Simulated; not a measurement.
# How long does r²SCAN take for C2InO2?

C2InO2 (SMILES [O][C]1[C]2[In]<-[O]12) has 5 atoms, and is taken here as neutral and with spin multiplicity 2. A run at the r²SCAN-D4/def2-SVP level (82 basis functions) took 4.5 s, on 1 thread of an Arm Neoverse V1.

Neighbour distances: In–O 2.34 Å, In–C 2.36 Å, C–O 1.18 to 1.50 Å, C–C 1.36 Å. Single points, computed with an electronic-structure code. Settings: unrestricted. Each one ran with 1 thread of an Arm Neoverse V1.

| Method | Basis | Energy (hartree) | Wall time | Notes |
| --- | --- | --- | --- | --- |
| r²SCAN-D4 | def2-SVP (82 functions) | −416.47235 | 4.5 s | no search from other starts; core potential |
| HF | STO-3G (47 functions) | −5905.19873 | 2.9 s |  |

No ratio is drawn from the two times, since the runs differ in settings.

The r²SCAN-D4/def2-SVP run was launched with `dft run input.yaml --threads 1 --pin off --max-ram 2610MiB --events-out events.jsonl --progress --plain --runs-dir runs`.

Times are wall-clock times, each measured once on a host shared with other jobs, which makes it rough. The times of the program are those of a development build of December 2026. Unless noted, its times include a search for a lower state from other starts. Results belong to these settings; their convergence is not shown here.
